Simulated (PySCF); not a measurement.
# C2H3NTm at 4 levels of theory: results, times and hardware

C2H3NTm has 7 atoms, and is taken here with a charge of +3 and with spin multiplicity 1. A run at the TPSSh level (90 basis functions) took 5.4 s in PySCF, on 2 threads of an Arm Neoverse V2, building on an earlier run.

Neighbour distances include: Tm–N 2.09 Å, Tm–C 3.30 Å, C–N 1.21 Å, C–C 1.40 Å. Single points with forces, run with PySCF 2.14.0. Settings: Tm lcecp-1-SVP with ECP58, N def2-SVP, C def2-SVP, H def2-SVP (90 functions); density fitting; 12 f electrons in the core, outside the multiplicity; started from an earlier run. Each run used 2 threads of an Arm Neoverse V2.
- PBE: 3.7 s; energy −170.05061 hartree, HOMO–LUMO gap 3.63 eV
- TPSS: 6.0 s; energy −170.24433 hartree, HOMO–LUMO gap 3.90 eV
- r²SCAN: 5.9 s; energy −170.15284 hartree, HOMO–LUMO gap 4.44 eV
- TPSSh: 5.4 s; energy −170.22273 hartree, HOMO–LUMO gap 4.72 eV

No ratio to PBE is drawn for TPSS, r²SCAN or TPSSh, because of a start from an earlier run.

The TPSSh run was launched with `OMP_NUM_THREADS=2 python run.py`.

Each time is the wall time of a single run on a host shared with other jobs, which makes it rough. Results belong to these settings; their convergence is not shown here.
